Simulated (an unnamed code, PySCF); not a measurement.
# C6H8NP: results and run times by method

C6H8NP (SMILES Cc1cpcc(C)n1) has 16 atoms, and is taken here as neutral and with spin multiplicity 1. A run at the CCSD(T)/def2-SVP level (156 basis functions) needed 40 s in the unnamed code, on 4 threads of an Arm Neoverse V2.

Neighbour distances: C–P 1.73 Å, C–N 1.34 Å, C–C 1.40 to 1.51 Å, C–H 1.10 Å. Single points, run with the unnamed code. Each one ran with 4 threads of an Arm Neoverse V2.
- MP2 (def2-TZVPP, 371 functions; 12 frozen orbitals): 12 s; energy −628.47504 hartree, correlation energy −1.32140 hartree
- CCSD(T) (def2-SVP, 156 functions; 12 frozen orbitals): 40 s; energy −627.90925 hartree, correlation energy −1.18847 hartree

No ratio is drawn from the two times, since the runs differ in settings.

Another geometry was used too. Neighbour distances: C–P 1.73 Å, C–N 1.32 Å, C–C 1.39 to 1.50 Å, C–H 1.08 to 1.09 Å. TDDFT calculation with polarisability, run with PySCF 2.14.0 (with in-house routines). Settings: def2-SVPD (228 functions); density fitting; PBE0 (6 singlets and 2 triplets). Result: lowest singlet excitation 4.03 eV, HOMO–LUMO gap 5.45 eV.

Neighbour distances: C–P 1.73 Å, C–N 1.32 Å, C–C 1.39 to 1.50 Å, C–H 1.08 to 1.09 Å. Single point, computed with the unnamed code. Settings: def2-SVP (156 functions); no search from other starts. r²SCAN-D4 took 2.1 s on 4 threads of an Arm Neoverse V2. Result: energy −629.04133 hartree.

The CCSD(T)/def2-SVP run was launched with `dft run input.yaml --threads 4 --pin off --max-ram 7830MiB --events-out events.jsonl --progress --plain --runs-dir runs`.

Each time is the wall time of a single run on a host shared with other jobs, which makes it rough. The unnamed code was a development build of December 2026, and later builds may differ in speed. Unless noted, its times include a search for a lower state from other starts. The results hold for the settings shown, and need not be converged.
